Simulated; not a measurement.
# Timings for BSiH4Br: PBE and B3LYP

BSiH4Br has 7 atoms, and is taken here with a charge of −1 and with spin multiplicity 2. A run at the B3LYP-D3(BJ)/6-31G* level (72 basis functions) needed 1.6 s, on 2 threads of an Arm Neoverse V1. Every run below took under a minute.

Neighbour distances: B–Br 1.90 Å, B–Si 2.01 Å, Si–H 1.49 Å, B–H 1.19 Å. Single point, run with an electronic-structure code. Settings: 6-31G* (72 functions); unrestricted; density fitting. B3LYP-D3(BJ) took 1.6 s on 2 threads of an Arm Neoverse V1. Result: energy −2890.66043 hartree.

Another geometry was used too. Neighbour distances: B–Br 1.86 Å, B–Si 2.13 Å, Si–H 1.44 to 1.52 Å, B–H 1.19 Å. The geometry need not be a minimum. Single point, computed with an electronic-structure code. Settings: aug-pcseg-2 (247 functions); unrestricted; scalar-relativistic. PBE-D4 took 21 s on 2 threads of an Arm Neoverse V1. Result: energy −2915.80152 hartree.

The B3LYP-D3(BJ)/6-31G* run was launched with `dft run in.yaml --threads 2 --pin off --events-out ev --progress --plain --max-ram 4352MiB`.

Times are wall-clock times, each measured once on a host shared with other jobs, which makes it rough. The program was a development build of December 2026, and later builds may differ in speed. Unless noted, its times include a search for a lower state from other starts. The results hold for the settings shown, and need not be converged.
